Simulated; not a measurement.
# Rb2LiSb2O4: results and run times by method

The system is a periodic cell of composition Rb2LiSb2O4. A run at the r²SCAN level (9 atoms, 4×4×4 k mesh) took 85 s, on 1 thread of an Arm Neoverse V2.

Cell: 9 atoms, space group P1, edges of 5.729, 6.387 and 6.451 Å, angles of 119.2°, 97.4° and 98.2°, 22.05 Å³ per atom. Single points with forces and stress, computed with an electronic-structure code. Settings: a 4×4×4 k mesh; no spin polarisation.

| Method | Basis | Gap (eV) | Pressure (GPa) | Largest force (eV/Å) | Wall time | Hardware |
| --- | --- | --- | --- | --- | --- | --- |
| PBE | PAW, 420 eV | none | −0.1 | 0.149 | 32 s | 1 thread, Arm Neoverse V1 |
| r²SCAN | PAW, 500 eV | none | −2.5 | 0.616 | 85 s | 1 thread, Arm Neoverse V2 |

No ratio is drawn from the two times, since the runs differ in hardware and settings.

The starting cell is the same as above. Relaxation of cell and atoms, run with an electronic-structure code. Settings: plane waves to 500 eV with PAW; a 4×4×4 k mesh; no spin polarisation. r²SCAN took 16 min on 1 thread of an Arm Neoverse V2. Result: relaxed volume 20.74 Å³/atom, no gap.

The r²SCAN (single point) run was launched with `dft run input.yaml --threads 1 --pin off --max-ram 3072MiB --backend cpu --events-out ev --progress --plain --runs-dir out`.

Times are wall-clock times, each measured once on a shared host, where other jobs can slow it. The times of the program are those of a development build of December 2026. Results belong to these settings; their convergence is not shown here.
